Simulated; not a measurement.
# What PBE and PBE0 cost for CuPbSbS3

The system is a periodic cell of composition CuPbSbS3. A run at the PBE0 level (24 atoms, 4×2×2 k mesh) took 5.8 min, on 6 threads of an Intel Xeon 6975P-C (Granite Rapids). Every run below took under ten minutes.

Starting cell: 24 atoms, space group Pmn2_1, edges of 7.793, 8.153 and 8.692 Å, angles of 90°, 23.01 Å³ per atom. Relaxations of cell and atoms, computed with an electronic-structure code. Settings: a 4×4×4 k mesh; no spin polarisation.
- PBE (plane waves to 420 eV with PAW): 1.8 min on 8 threads of an AMD EPYC 9R45 (Zen 5); relaxed volume 24.70 Å³/atom, gap 0.69 eV
- PBEsol (plane waves to 420 eV with PAW): 5.8 min on 8 threads of an Intel Xeon at 2.5 GHz (Skylake/Cascade Lake); relaxed volume 22.29 Å³/atom, gap 0.60 eV
- r²SCAN (plane waves to 500 eV with PAW (an earlier set)): 6.2 min on 6 threads of an Intel Xeon 6975P-C (Granite Rapids); relaxed volume 24.10 Å³/atom, gap 0.95 eV

No ratio to PBE is drawn for r²SCAN, since the runs differ in hardware and settings.

Another cell: 24 atoms, space group Pmn2_1, edges of 7.788, 8.267 and 8.985 Å, angles of 90°, 24.10 Å³ per atom. Single point with forces, stress, DOS, Bader charges, populations and fields on a grid, run with an electronic-structure code. Settings: plane waves to 420 eV with PAW (an earlier set); a 4×2×2 k mesh; no spin polarisation. PBE0 took 5.8 min on 6 threads of an Intel Xeon 6975P-C (Granite Rapids). Result: gap 2.27 eV, pressure 0.0 GPa, largest force 0.349 eV/Å.

The PBE0 run was launched with `dft run input.yaml --threads 6 --pin off --max-ram 14336MiB --backend cpu --events-out ev --progress --plain --runs-dir out`.

Each time is the wall time of a single run on a shared host, where other jobs can slow it. The times of the program are those of a development build of December 2026. Gaps are read on the k mesh, which can miss the band edges. Results belong to these settings; their convergence is not shown here.
